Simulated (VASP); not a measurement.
# GaN (F-43m) in VASP: a series of runs

The runs below take GaN through elastic constants, xc cell, with LDA, LDA (PW92), LDA (VWN5).

Program: VASP 6.6.1. These are calculated values, not measurements. Logs are shortened: lines on timing, memory, paths and dates and some standing lists are left out, and cuts for length are marked.

**Measured values to compare with.**

A printed reference work, textbook reports, for a bulk crystal of GaN at 0 K: band gap 3.299 eV (direct).

The runs below are set against these values where they give the same quantity.

## Step 1: Starting point

The structure is cubic, space group F-43m (No. 216). Conventional cell: a = 4.507 Å, b = 4.507 Å, c = 4.507 Å, α = 90.00°, β = 90.00°, γ = 90.00°. Around Ga (site symmetry -43m) lie 4 N at 1.95 Å. N (site symmetry -43m) is surrounded by 4 Ga at 1.95 Å.

The cell is a database's computed one.

## Step 2: Elastic constants, LDA

Input file INCAR:

```
SYSTEM = GaN
  ALGO = Normal
  EDIFF = 1E-8
  ENCUT = 600
  IBRION = 6
  ISIF = 3
  ISMEAR = -1
  LASPH = .True.
  LCHARG = .False.
  LREAL = .False.
  LWAVE = .False.
  NELM = 100
  NFREE = 2
  NSW = 1
  POTIM = 0.015
  PREC = Accurate
  SIGMA = 0.05
```

Input file KPOINTS:

```
k-points
0
Gamma
  7 7 7
  0 0 0
```

Input file POSCAR:

```
GaN
1.0
    0.0000000000      2.2535006075      2.2535006075
    2.2535006075      0.0000000000      2.2535006075
    2.2535006075      2.2535006075      0.0000000000
Ga N
1 1
Direct
    0.0000000000      0.0000000000      0.0000000000
    0.2500000000      0.2500000000      0.2500000000
```

Potentials or basis: VASP PAW LDA potentials, release 64 (Ga_d, N).

The run is started by

```bash
$ cat potpaw_LDA.64/Ga_d/POTCAR potpaw_LDA.64/N/POTCAR > POTCAR
$ mpirun -np 1 vasp_std > vasp.out
```

OUTCAR:

```text
SYSTEM = GaN
   EDIFF = 1E-8
   ENCUT = 600
   IBRION = 6
   ISIF = 3
   ISMEAR = -1
   LASPH = .True.
   LREAL = .False.
   NELM = 100
   NFREE = 2
   NSW = 1
   POTIM = 0.015
   PREC = Accurate

 ion  position               nearest neighbor table
   1  0.000  0.000  0.000-   2 1.95   2 1.95   2 1.95   2 1.95
   2  0.250  0.250  0.250-   1 1.95   1 1.95   1 1.95   1 1.95

  LATTYP: Found a face centered cubic cell.
 ALAT       =     4.5070012150

  Lattice vectors:

 A1 = (   0.0000000000,   2.2535006075,   2.2535006075)
 A2 = (   2.2535006075,   0.0000000000,   2.2535006075)
 A3 = (   2.2535006075,   2.2535006075,   0.0000000000)

Analysis of symmetry for initial positions (statically):
[... 5 lines left out ...]
 face centered cubic supercell.

 Subroutine GETGRP returns: Found 24 space group operations
 (whereof 24 operations were pure point group operations)
 out of a pool of 48 trial point group operations.

The static configuration has the point symmetry T_d .

Analysis of symmetry for dynamics (positions and initial velocities):
[... 5 lines left out ...]
 face centered cubic supercell.

 Subroutine GETGRP returns: Found 24 space group operations
 (whereof 24 operations were pure point group operations)
 out of a pool of 48 trial point group operations.

The dynamic configuration has the point symmetry T_d .

 Subroutine INISYM returns: Found 24 space group operations
 (whereof 24 operations are pure point group operations),
 and found     1 'primitive' translations

----------------------------------------------------------------------------------------

                                     Primitive cell

  volume of cell :      22.8877

  direct lattice vectors                    reciprocal lattice vectors
     0.000000000  2.253500607  2.253500607    -0.221877020  0.221877020  0.221877020
     2.253500607  0.000000000  2.253500607     0.221877020 -0.221877020  0.221877020
     2.253500607  2.253500607  0.000000000     0.221877020  0.221877020 -0.221877020

  length of vectors
     3.186931122  3.186931122  3.186931122     0.384302272  0.384302272  0.384302272

  position of ions in fractional coordinates (direct lattice)
     0.000000000  0.000000000  0.000000000
     0.250000000  0.250000000  0.250000000

  ion indices of the primitive-cell ions
   primitive index   ion index
                 1           1
                 2           2

----------------------------------------------------------------------------------------

 KPOINTS: k-points

Automatic generation of k-mesh.
 Grid dimensions read from file:
 generate k-points for:    7    7    7

 Generating k-lattice:

  Cartesian coordinates                     Fractional coordinates (reciprocal lattice)
    -0.031696717  0.031696717  0.031696717     0.142857143  0.000000000  0.000000000
     0.031696717 -0.031696717  0.031696717     0.000000000  0.142857143  0.000000000
     0.031696717  0.031696717 -0.031696717     0.000000000  0.000000000  0.142857143

  Length of vectors
     0.054900325  0.054900325  0.054900325

  Shift w.r.t. Gamma in fractional coordinates (k-lattice)
     0.000000000  0.000000000  0.000000000

 Subroutine IBZKPT returns following result:
 ===========================================

 Found     20 irreducible k-points:
[... 89 lines left out ...]
  free energy    TOTEN  =       -13.93189377 eV

  energy without entropy =      -13.93189377  energy(sigma->0) =      -13.93189377

------------------------ aborting loop because EDIFF is reached ----------------------------------------

  FORCE on cell =-STRESS in cart. coord.  units (eV):
  Direction    XX          YY          ZZ          XY          YZ          ZX
  --------------------------------------------------------------------------------------
  -------------------------------------------------------------------------------------
  Total       -0.8034737     -0.8034737     -0.8034737      0.0000000      0.0000000      0.0000000
  in kB      -56.2443911    -56.2443911    -56.2443911      0.0000000      0.0000000      0.0000000
  external PRESSURE =     -56.2443911 kB  Pullay stress =       0.0000000 kB
[... 89 lines left out ...]
  FREE ENERGIE OF THE ION-ELECTRON SYSTEM (eV)
  ---------------------------------------------------
  free  energy   TOTEN  =       -13.9396692156 eV

  energy  without entropy=      -13.9396692154  energy(sigma->0) =      -13.93966922

[... ionic steps 4 to 14 ...]

--------------------------------------- Ionic step       15  -------------------------------------------

 number of electron      18.0000002 magnetization

------------------------ aborting loop because EDIFF is reached ----------------------------------------
[... 67 lines left out ...]
--------------------------------------- Ionic step       17  -------------------------------------------

 number of electron      18.0000005 magnetization

 Free energy of the ion-electron system (eV)
  ---------------------------------------------------
  ext. energy  EPLUGINS =         0.00000000
  ---------------------------------------------------
  free energy    TOTEN  =       -13.93054224 eV

  energy without entropy =      -13.93054224  energy(sigma->0) =      -13.93054224

 E-fermi :   5.9394     XC(G=0): -12.1180

 val. band max:        5.0617475132   @ k =   0.0000   0.0000   0.0000
 cond. band min:       6.7789517579   @ k =   0.0000   0.0000   0.0000
 fundamental gap:      1.7172042447
 Fermi energy:         5.9393756390

 k-point     1 :       0.0000    0.0000    0.0000
  band No.  band energies     occupation
      1     -10.7723      2.00000
      2      -8.5283      2.00000
      3      -8.5227      2.00000
      4      -8.5183      2.00000
      5      -8.2054      2.00000
      6      -8.2053      2.00000
      7       5.0010      2.00000
      8       5.0328      2.00000
      9       5.0617      2.00000
     10       6.7790      0.00000
     11      15.1175      0.00000
     12      15.1413      0.00000
     13      15.1676      0.00000
[... 354 lines left out ...]
  band No.  band energies     occupation
      1     -10.4863      2.00000
      2      -8.4768      2.00000
      3      -8.4670      2.00000
      4      -8.4372      2.00000
      5      -8.2185      2.00000
      6      -8.1908      2.00000
      7       3.2872      2.00000
      8       4.3889      2.00000
      9       4.4443      2.00000
     10       8.5287      0.00000
     11      13.6616      0.00000
     12      15.7555      0.00000
     13      15.8089      0.00000

 [... further k-points ...]
[... 5 lines left out ...]
  --------------------------------------------------------------------------------------
  -------------------------------------------------------------------------------------
  Total       -0.8029764     -0.7989106     -0.7989106      0.0000000      0.1120808      0.0000000
  in kB      -56.2095804    -55.9249646    -55.9249646      0.0000000      7.8458290      0.0000000
  external PRESSURE =     -56.0198365 kB  Pullay stress =       0.0000000 kB
[... 17 lines left out ...]
  FREE ENERGIE OF THE ION-ELECTRON SYSTEM (eV)
  ---------------------------------------------------
  free  energy   TOTEN  =       -13.9305422438 eV

  energy  without entropy=      -13.9305422433  energy(sigma->0) =      -13.93054224

 INTERNAL STRAIN TENSORS FROM STRAINED CELLS
 ============================================

 INTERNAL STRAIN TENSOR FOR ION    1 for displacements in x,y,z  (eV/Angst):
          X           Y           Z          XY          YZ          ZX
  --------------------------------------------------------------------------------
  x    -0.00000     0.00000     0.00000    -0.00000     7.47836     0.00000
  y     0.00000     0.00000     0.00000    -0.00000    -0.00000     7.47983
  z     0.00000     0.00000    -0.00000     7.47849    -0.00000     0.00000

 INTERNAL STRAIN TENSORS FROM DISPLACED ATOMS
 ============================================

 INTERNAL STRAIN TENSOR FOR ION    1 for displacements in x,y,z  (eV/Angst):
          X           Y           Z          XY          YZ          ZX
  --------------------------------------------------------------------------------
  x     0.00000    -0.00000    -0.00000     0.00000     7.46977     0.00000
  y    -0.00000     0.00000    -0.00000     0.00000     0.00000     7.46977
  z    -0.00000    -0.00000     0.00000     7.46977     0.00000     0.00000

 INTERNAL STRAIN TENSOR FOR ION    2 for displacements in x,y,z  (eV/Angst):
          X           Y           Z          XY          YZ          ZX
  --------------------------------------------------------------------------------
  x    -0.00000    -0.00000    -0.00000     0.00000    -7.47181     0.00000
  y    -0.00000     0.00000    -0.00000     0.00000     0.00000    -7.47181
  z    -0.00000    -0.00000    -0.00000    -7.47181     0.00000     0.00000

 Eigenvectors and eigenvalues of the dynamical matrix
 ----------------------------------------------------

   1 f  =   15.866405 THz    99.691563 2PiTHz  529.246305 cm-1    65.618149 meV
             X         Y         Z           dx          dy          dz
      0.000000  0.000000  0.000000    -0.000000   -0.409146   -0.000000
      1.126750  1.126750  1.126750     0.000000    0.912469    0.000000
[... 21 lines left out ...]
   6 f/i=    0.003658 THz     0.022983 2PiTHz    0.122012 cm-1     0.015128 meV
             X         Y         Z           dx          dy          dz
      0.000000  0.000000  0.000000    -0.855703    0.316500    0.014144
      1.126750  1.126750  1.126750    -0.383692    0.141917    0.006342

--------------------------------------------------------------------------------------------------------

 ELASTIC MODULI CONTR FROM IONIC RELAXATION (kBar)
 Direction    XX          YY          ZZ          XY          YZ          ZX
 --------------------------------------------------------------------------------
 XX          -0.0000     -0.0000     -0.0000     -0.0000     -0.0000     -0.0000
 YY          -0.0000     -0.0000     -0.0000     -0.0000     -0.0000      0.0000
 ZZ          -0.0000     -0.0000     -0.0000     -0.0000     -0.0000     -0.0000
 XY          -0.0000     -0.0000     -0.0000   -325.1781      0.0000      0.0000
 YZ          -0.0000     -0.0000     -0.0000      0.0000   -325.1781      0.0000
 ZX          -0.0000      0.0000     -0.0000      0.0000      0.0000   -325.1781
 --------------------------------------------------------------------------------

 TOTAL ELASTIC MODULI (kBar)
 Direction    XX          YY          ZZ          XY          YZ          ZX
 --------------------------------------------------------------------------------
 XX        2678.6085   1368.8381   1368.8381      0.0000     -0.0000      0.0000
 YY        1368.8381   2678.6085   1368.8381     -0.0000      0.0000      0.0000
 ZZ        1368.8381   1368.8381   2678.6085     -0.0000     -0.0000     -0.0000
 XY           0.0000     -0.0000     -0.0000   1552.8433     -0.0000      0.0000
 YZ          -0.0000      0.0000     -0.0000     -0.0000   1552.8433      0.0000
 ZX           0.0000      0.0000     -0.0000      0.0000      0.0000   1552.8433
 --------------------------------------------------------------------------------
```

It took 4 min on 1 thread of Intel Xeon 6975P-C, shared host; peak memory 0.2 GiB.

What came out:

| Item | Value |
| --- | --- |
| Elastic constants C11, C12, C44 | 262, 131, 155 GPa |
| Voigt bulk modulus | 175 GPa |
| Highest phonon frequency at Γ, LO-TO splitting left out | 529 cm⁻¹ |

Phonon frequencies in cm⁻¹ (negative: imaginary):
```tsv
q point	frequencies
(0.000, 0.000, 0.000)	0 0 0 529 529 529
```

Elastic tensor in Voigt notation (GPa, in the Cartesian axes of the cell as first typed):
```
262 131 131   0   0   0
131 262 131   0   0   0
131 131 262   0   0   0
  0   0   0 155   0   0
  0   0   0   0 155   0
  0   0   0   0   0 155
```

Clamped-ion elastic tensor (GPa):
```
262 131 131   0   0   0
131 262 131   0   0   0
131 131 262   0   0   0
  0   0   0 188   0   0
  0   0   0   0 188   0
  0   0   0   0   0 188
```

Note on the elastic constants: the cell is under a tension of 5.6 GPa (a pressure of −5.6 GPa), the mean of the first three numbers on OUTCAR's first "in kB" line. By the convention of its IBRION = 6 tables, VASP leaves the pressure out of the nine constants of the upper-left block (C11, C12, …, C33). The slopes of stress against strain, which give the moduli and decide stability, include it. So 5.6 GPa was taken from those nine, and the others, such as C44, are unchanged. That makes C11 262 GPa in place of 268, and the Voigt bulk modulus 175 GPa in place of 181. The table in the OUTCAR excerpt is as VASP printed it.

Caveat: the cell is under stress, which shifts elastic constants.

[end of part 1 of 3]
